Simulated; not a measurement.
# Timings for CH7ClOSi2: PBE, CCSD(T) and more

CH7ClOSi2 (SMILES O[SiH]([SiH3])CCl) has 12 atoms, and is taken here as neutral and with spin multiplicity 1. A run at the CCSD(T)/def2-TZVPP level (286 basis functions) took 4.3 min, on 4 threads of an Arm Neoverse V1.

Neighbour distances include: Si–Si 2.34 Å, C–Cl 1.79 Å, Si–O 1.65 Å, Si–C 1.89 Å. Single points, run with an electronic-structure code. Hardware for each run: 4 threads of an Arm Neoverse V1.

| Method | Basis | Energy (hartree) | Correlation energy (hartree) | HOMO–LUMO gap (eV) | Dipole (D) | Wall time | Notes |
| --- | --- | --- | --- | --- | --- | --- | --- |
| PBE-D4 | def2-TZVPP (286 functions) | −1156.23328 | – | 5.25 | 0.80 | 3.3 s | also forces |
| r²SCAN-D4 | def2-TZVPP (286 functions) | −1156.71112 | – | 5.77 | 0.85 | 7.0 s | also forces |
| B3LYP-D4 | def2-TZVPP (286 functions) | −1156.93490 | – | 6.98 | 0.86 | 7.5 s | also forces |
| PBE0-D4 | def2-TZVPP (286 functions) | −1156.33670 | – | 7.39 | – | 4.5 s |  |
| ωB97X-V | def2-TZVPP (286 functions) | −1156.66048 | – | 11.79 | – | 11 s |  |
| B2PLYP | def2-TZVPP (286 functions) | −1156.39303 | – | – | – | 7.5 s | 17 frozen orbitals |
| MP2 | def2-QZVPP (534 functions) | −1155.26284 | −0.92223 | – | – | 30 s | 17 frozen orbitals |
| CCSD(T) | def2-TZVPP (286 functions) | −1155.25625 | −0.95210 | – | – | 4.3 min | 17 frozen orbitals |

With matching settings and hardware, r²SCAN-D4/def2-TZVPP took about 2.1 times as long as PBE-D4/def2-TZVPP, and B3LYP-D4/def2-TZVPP about 2.3 times. No ratio to PBE-D4/def2-TZVPP is drawn for the other higher levels, since the runs differ in settings.

The CCSD(T)/def2-TZVPP run was launched with `dft run in.yaml --threads 4 --pin off --events-out ev --progress --plain --max-ram 10444MiB`.

Times are wall-clock times, each measured once on a shared host, where other jobs can slow it. The times of the program are those of a development build of December 2026. Unless noted, its times include a search for a lower state from other starts. Results belong to these settings; their convergence is not shown here.
